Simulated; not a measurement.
How long does CCSD(T) take for C3H12NOSi?

C3H12NOSi has 18 atoms, and is taken here as neutral and with spin multiplicity 2. A run at the CCSD(T)/def2-TZVPP level (365 basis functions) took 53 s, on one NVIDIA H100 GPU and 5 threads of an AMD EPYC 7R13 (Zen 3). Every run below took under a minute.

Neighbour distances include: Si–N 1.73 Å, C–O 1.37 Å, C–N 1.41 to 1.45 Å, Si–H 1.48 to 1.49 Å. No bond of normal length joins C2H9NSi and CH3O, which come within 1.40 Å. The geometry comes from a search for a transition state. Single points, computed with an electronic-structure code. Settings: unrestricted.

Method     Basis                       Energy (hartree)  Correlation energy (hartree)  Wall time  Hardware                                            Notes
LDA        def2-TZVPP (365 functions)  −537.72392        –                             13 s       1 × NVIDIA H100 + 5 threads, AMD EPYC 7R13 (Zen 3)
PBE-D4     def2-TZVPP (365 functions)  −540.57734        –                             12 s       1 × NVIDIA H100 + 5 threads, AMD EPYC 7R13 (Zen 3)
B97M-V     def2-TZVPP (365 functions)  −540.92708        –                             13 s       1 × NVIDIA H100 + 5 threads, AMD EPYC 7R13 (Zen 3)
r²SCAN-D4  def2-TZVPP (365 functions)  −540.86789        –                             13 s       1 × NVIDIA H100 + 5 threads, AMD EPYC 7R13 (Zen 3)
HF         STO-3G (46 functions)       −532.31762        –                             1.2 s      5 threads, AMD EPYC 7R13 (Zen 3)
B3LYP-D4   def2-TZVPP (365 functions)  −541.09049        –                             9.0 s      1 × NVIDIA H100 + 5 threads, AMD EPYC 7R13 (Zen 3)
PBE0-D4    def2-TZVPP (365 functions)  −540.62239        –                             14 s       1 × NVIDIA H100 + 5 threads, AMD EPYC 7R13 (Zen 3)
ωB97M-V    def2-TZVPP (365 functions)  −540.87307        –                             17 s       1 × NVIDIA H100 + 5 threads, AMD EPYC 7R13 (Zen 3)
PBE-QIDH   def2-TZVPP (365 functions)  −540.48288        –                             18 s       1 × NVIDIA H100 + 5 threads, AMD EPYC 7R13 (Zen 3)  10 frozen orbitals
MP2        def2-QZVPP (715 functions)  −540.04649        −1.17137                      34 s       1 × NVIDIA H100 + 5 threads, AMD EPYC 7R13 (Zen 3)  10 frozen orbitals
RPA@PBE    def2-TZVPP (365 functions)  −540.66228        −1.90652                      32 s       1 × NVIDIA H100 + 5 threads, AMD EPYC 7R13 (Zen 3)  10 frozen orbitals
CCSD(T)    def2-TZVPP (365 functions)  −540.07463        −1.22076                      53 s       1 × NVIDIA H100 + 5 threads, AMD EPYC 7R13 (Zen 3)  10 frozen orbitals

No ratio to PBE-D4/def2-TZVPP is drawn for the higher levels, because of different settings or searches for a lower state. A busy host probably lengthened the runs of PBE-QIDH/def2-TZVPP, MP2/def2-QZVPP and RPA@PBE/def2-TZVPP.

The CCSD(T)/def2-TZVPP run was launched with:
    dft run in.yaml --threads 5 --pin off --events-out ev --progress --plain --max-ram 66560MiB --backend cuda --devices 0, --max-vram 37GiB

Each time is the wall time of a single run on a shared host, where other jobs can slow it. Other jobs may have used the GPU too. The program was a development build of December 2026, and later builds may differ in speed. Unless noted, its times include a search for a lower state from other starts. The results hold for the settings shown, and need not be converged.
